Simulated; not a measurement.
# What PBE and r²SCAN cost for HfZr2Te6

The system is a crystal of composition HfZr2Te6. A run at the r²SCAN level (9 atoms, 12×12×2 k mesh) needed 2.2 min, on 4 threads of an Intel Xeon Platinum 8259CL (Cascade Lake).

Cell: 9 atoms, space group P-3m1, edges of 3.971, 3.971 and 21.361 Å, angles of 90°, 90° and 120°, 32.42 Å³ per atom. Single points with forces and stress, computed with an electronic-structure code. Settings: no spin polarisation.
- PBE (plane waves to 420 eV with PAW; 6×6×1 mesh): 3.4 s on 4 threads of an Intel Xeon Platinum 8259CL (Cascade Lake); no gap, pressure 0.0 GPa, largest force 0.016 eV/Å
- PBEsol (plane waves to 420 eV with PAW; 12×12×2 mesh; also bands on a path, DOS, Bader charges, populations and fields on a grid): 6.9 min on 1 thread of an Intel Xeon Platinum 8259CL (Cascade Lake); no gap, pressure −2.6 GPa, largest force 0.224 eV/Å
- r²SCAN (plane waves to 500 eV with PAW; 12×12×2 mesh; also bands on a path, DOS, Bader charges, populations and fields on a grid): 2.2 min on 4 threads of an Intel Xeon Platinum 8259CL (Cascade Lake); no gap, pressure −0.1 GPa, largest force 0.205 eV/Å

No ratio to PBE is drawn for r²SCAN, since the runs differ in settings.

The r²SCAN run was launched with `dft run input.yaml --threads 4 --pin off --max-ram 8192MiB --backend cpu --events-out ev --progress --plain --runs-dir out`.

Each time is the wall time of a single run on a host shared with other jobs, which makes it rough. The times of the program are those of a development build of December 2026. The results hold for the settings shown, and need not be converged.
